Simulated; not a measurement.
# What PBEsol and HSE06 cost for CoSi17N24

The system is a supercell of composition CoSi17N24 with a charge of +1 per cell. A run at the HSE06 level (42 atoms, 1×1×1 shifted k mesh) finished in 52 s, on 7 threads of an Arm Neoverse V2. Every run below took under a minute.

Starting cell: 42 atoms, edges of 7.625, 7.625 and 8.731 Å, angles of 90°, 90° and 120°, 10.47 Å³ per atom. Relaxation of the atoms, computed with an electronic-structure code. Further output: populations. Settings: plane waves to 420 eV with PAW; a 1×1×1 shifted k mesh; no spin polarisation; symmetry off. PBEsol took 11 s on 7 threads of an Arm Neoverse V2. Result: gap 0.51 eV.

Cell: 42 atoms, edges of 7.625, 7.625 and 8.731 Å, angles of 90°, 90° and 120°, 10.47 Å³ per atom. Its atoms' positions may differ from those above. Single point with forces, populations and analysis of states, run with an electronic-structure code. Settings: plane waves to 420 eV with PAW; a 1×1×1 shifted k mesh; no spin polarisation; symmetry off. HSE06 took 52 s on 7 threads of an Arm Neoverse V2. Result: gap 1.89 eV, largest force 0.423 eV/Å.

The HSE06 run was launched with `dft run in.yaml --threads 7 --pin off --max-ram 13300MiB --runs-dir r --events-out ev --progress --plain`.

Times are wall-clock times, each measured once on a host shared with other jobs, which makes it rough. The program was a development build of December 2026, and later builds may differ in speed. Gaps lie between the cell's highest filled and lowest empty level on the k mesh. The 1×1×1 mesh is coarse, and a denser one would cost more. The results hold for the settings shown, and need not be converged.
